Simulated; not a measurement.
# BiO4I: results and run times by method

The system is a periodic cell of composition BiO4I. A run at the HSE06 level (24 atoms, 2×2×2 k mesh) took 5.1 min, on 6 threads of an Intel Xeon Platinum 8488C (Sapphire Rapids). Every run below took under ten minutes.

Cell: 24 atoms, space group Pca2_1, edges of 5.663, 11.119 and 5.741 Å, angles of 90°, 15.06 Å³ per atom. Single points with forces, stress, DOS, Bader charges, populations and fields on a grid, run with an electronic-structure code. Settings: no spin polarisation. Each run used 6 threads of an Intel Xeon Platinum 8488C (Sapphire Rapids).
- r²SCAN (plane waves to 500 eV with PAW (an earlier set); 4×2×4 mesh; also bands on a path): 2.1 min; gap 2.92 eV, pressure 0.0 GPa, largest force 0.010 eV/Å
- HSE06 (plane waves to 420 eV with PAW (an earlier set); 2×2×2 mesh; also bands on a path): 5.1 min; gap 3.68 eV, pressure −1.6 GPa, largest force 0.635 eV/Å
- PBE0 (plane waves to 420 eV with PAW (an earlier set); 2×2×2 mesh): 2.3 min; gap 4.40 eV, pressure −1.7 GPa, largest force 0.642 eV/Å

No ratio to r²SCAN is drawn for HSE06 or PBE0, since the runs differ in settings.

Starting cell: 24 atoms, space group Pca2_1, edges of 5.658, 11.039 and 5.748 Å, angles of 90°, 14.96 Å³ per atom. Relaxation of cell and atoms, run with an electronic-structure code. Settings: plane waves to 500 eV with PAW (an earlier set); a 4×2×4 k mesh; no spin polarisation. r²SCAN took 3.4 min on 6 threads of an Intel Xeon Platinum 8488C (Sapphire Rapids). Result: relaxed volume 15.06 Å³/atom, gap 2.92 eV.

The HSE06 run was launched with `dft run input.yaml --threads 6 --pin off --max-ram 14336MiB --backend cpu --events-out ev --progress --plain --runs-dir out`.

Times are wall-clock times, each measured once on a shared host, where other jobs can slow it. The program was a development build of December 2026, and later builds may differ in speed. Gaps are read on the k mesh, which can miss the band edges. Results belong to these settings; their convergence is not shown here.
